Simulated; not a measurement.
# Nb3B5: results and run times by method

The system is a crystal of composition Nb3B5. A run at the r²SCAN level (8 atoms, 12×12×4 k mesh) finished in 29 s, on 1 thread of an Intel Xeon Platinum 8175M (Skylake).

Cell: 8 atoms, space group P-6m2, edges of 3.121, 3.121 and 9.643 Å, angles of 90°, 90° and 120°, 10.17 Å³ per atom. Single points with forces and stress, computed with an electronic-structure code. Settings: no spin polarisation. Each run used 1 thread of an Intel Xeon Platinum 8175M (Skylake).
- PBE (plane waves to 420 eV with PAW; 12×12×2 mesh): 8.2 s; no gap, pressure 0.0 GPa, largest force 0.011 eV/Å
- r²SCAN (plane waves to 500 eV with PAW; 12×12×4 mesh): 29 s; no gap, pressure −1.2 GPa, largest force 0.052 eV/Å

No ratio is drawn from the two times, since the runs differ in settings.

The r²SCAN run was launched with `dft run input.yaml --threads 1 --pin off --max-ram 2560MiB --backend cpu --events-out ev --progress --plain --runs-dir out`.

Times are wall-clock times, each measured once on a host shared with other jobs, which makes it rough. The times of the program are those of a development build of December 2026. Results belong to these settings; their convergence is not shown here.
